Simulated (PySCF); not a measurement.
SnH2I2 at 9 levels of theory: results, times and hardware

SnH2I2 has 5 atoms, and is taken here as neutral and with spin multiplicity 1. A run at the CCSD(T)/def2-SVP level (88 basis functions) took 58 s in PySCF, on 2 threads of an Arm Neoverse V1. Every run below took under five minutes.

Neighbour distances: Sn–I 2.69 to 3.02 Å, I–H 2.06 Å, Sn–H 1.72 to 1.80 Å. The geometry comes from a search for a transition state. Single points, run with PySCF 2.14.0. Settings: density fitting; core potential. Each run used 2 threads of an Arm Neoverse V1.

Method     Basis                       Energy (hartree)  Correlation energy (hartree)  HOMO–LUMO gap (eV)  Dipole (D)  Wall time  Notes
PBE-D4     def2-TZVPP (178 functions)  −810.92430        –                             2.36                1.97        20 s
SVWN5      def2-TZVPP (178 functions)  −809.79214        –                             2.36                1.97        15 s
r²SCAN-D4  def2-TZVPP (178 functions)  −811.25882        –                             2.62                2.09        34 s
B3LYP-D4   def2-TZVPP (178 functions)  −811.21780        –                             3.41                2.18        16 s
PBE0-D4    def2-TZVPP (178 functions)  −810.97766        –                             3.77                2.23        16 s
ωB97M-V    def2-TZVPP (178 functions)  −810.84018        –                             7.12                2.40        60 s
B2PLYP     def2-TZVPP (178 functions)  −810.39188        –                             –                   –           16 s       12 frozen orbitals
MP2        def2-TZVPP (178 functions)  −809.17617        −1.34039                      –                   –           6.3 s      12 frozen orbitals
CCSD(T)    def2-SVP (88 functions)     −808.21121        −0.40540                      –                   –           58 s       12 frozen orbitals

At the same numerical settings on the same kind of machine, ωB97M-V/def2-TZVPP took about 3.0 times as long as PBE-D4/def2-TZVPP, B2PLYP/def2-TZVPP about 0.82 times and MP2/def2-TZVPP about 0.32 times. A ratio under one can come from fewer iterations or a quieter host. No ratio to PBE-D4/def2-TZVPP is drawn for CCSD(T)/def2-SVP, since the runs differ in settings.

The CCSD(T)/def2-SVP run was launched with:
    python input.py

Each time is the wall time of a single run on a shared host, where other jobs can slow it. The results hold for the settings shown, and need not be converged.
